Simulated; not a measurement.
# C2H8CaSi at 2 levels of theory: results, times and hardware

C2H8CaSi has 12 atoms, and is taken here as neutral and with spin multiplicity 1. A run at the r²SCAN-D4/def2-SVP level (110 basis functions) needed 2.8 s, on 2 threads of an Arm Neoverse V2.

Neighbour distances include: Ca–Si 3.47 Å, Ca–C 2.32 Å, Si–C 1.89 Å, C–C 1.54 Å. Single points, run with an electronic-structure code. Hardware for each run: 2 threads of an Arm Neoverse V2.
- r²SCAN-D4 (def2-SVP, 110 functions; no search from other starts): 2.8 s; energy −1047.68059 hartree
- HF (STO-3G, 40 functions): 0.18 s; energy −1034.92429 hartree

No cost ratio is given, since the runs differ in settings.

The r²SCAN-D4/def2-SVP run was launched with `dft run input.yaml --threads 2 --pin off --max-ram 4350MiB --events-out events.jsonl --progress --plain --runs-dir runs`.

Each time is the wall time of a single run on a shared host, where other jobs can slow it. The program was a development build of December 2026, and later builds may differ in speed. Unless noted, its times include a search for a lower state from other starts. Results belong to these settings; their convergence is not shown here.
